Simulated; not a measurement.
# The cost of calculations on Rb2Hf2SnN2

The system is a crystal of composition Rb2Hf2SnN2. A run at the r²SCAN level (7 atoms, 8×8×4 k mesh) finished in 65 s, on 1 thread of an Intel Xeon 6975P-C (Granite Rapids). Every run below took under ten minutes.

Starting cell: 7 atoms, space group P-4m2, edges of 4.133, 4.133 and 13.762 Å, angles of 90°, 33.58 Å³ per atom. Relaxation of cell and atoms, computed with an electronic-structure code. Further output: fields on a grid. Settings: plane waves to 420 eV with PAW; an 8×8×4 k mesh; no spin polarisation. PBE took 7.0 min on 1 thread of an Intel Xeon 6975P-C (Granite Rapids). Result: relaxed volume 34.02 Å³/atom, no gap.

Another cell: 7 atoms, space group P-4m2, edges of 4.015, 4.015 and 14.776 Å, angles of 90°, 34.02 Å³ per atom. Single point with forces and stress, computed with an electronic-structure code. Settings: plane waves to 500 eV with PAW; an 8×8×4 k mesh; no spin polarisation. r²SCAN took 65 s on 1 thread of an Intel Xeon 6975P-C (Granite Rapids). Result: no gap, pressure −0.8 GPa, largest force 0.051 eV/Å.

The r²SCAN run was launched with `dft run input.yaml --threads 1 --pin off --max-ram 2560MiB --backend cpu --events-out ev --progress --plain --runs-dir out`.

Times are wall-clock times, each measured once on a host shared with other jobs, which makes it rough. The program was a development build of December 2026, and later builds may differ in speed. Results belong to these settings; their convergence is not shown here.
